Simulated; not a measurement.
# Timings for CHFNaSi: HF and r²SCAN

CHFNaSi (SMILES F[Si+]1[CH][Na-]1) has 5 atoms, and is taken here as neutral and with spin multiplicity 2. A run at the r²SCAN-D4/def2-SVP level (66 basis functions) finished in 5.1 s, on 1 thread of an Arm Neoverse V1. Every run below took under ten seconds.

Neighbour distances include: Na–Si 2.75 Å, Si–F 1.67 Å, Si–C 1.77 Å, Na–C 2.31 Å. Single points, computed with an electronic-structure code. Settings: unrestricted. Each one ran with 1 thread of an Arm Neoverse V1.

| Method | Basis | Energy (hartree) | Wall time | Notes |
| --- | --- | --- | --- | --- |
| r²SCAN-D4 | def2-SVP (66 functions) | −589.89649 | 5.1 s | no search from other starts |
| HF | STO-3G (29 functions) | −581.30954 | 0.28 s |  |

No ratio is drawn from the two times, since the runs differ in settings. ⟨S²⟩ of the unrestricted determinant reaches 0.93, against 0.75 for a pure spin state.

The r²SCAN-D4/def2-SVP run was launched with `dft run input.yaml --threads 1 --pin off --max-ram 2610MiB --events-out events.jsonl --progress --plain --runs-dir runs`.

Times are wall-clock times, each measured once on a host shared with other jobs, which makes it rough. The program was a development build of December 2026, and later builds may differ in speed. Unless noted, its times include a search for a lower state from other starts. Results belong to these settings; their convergence is not shown here.
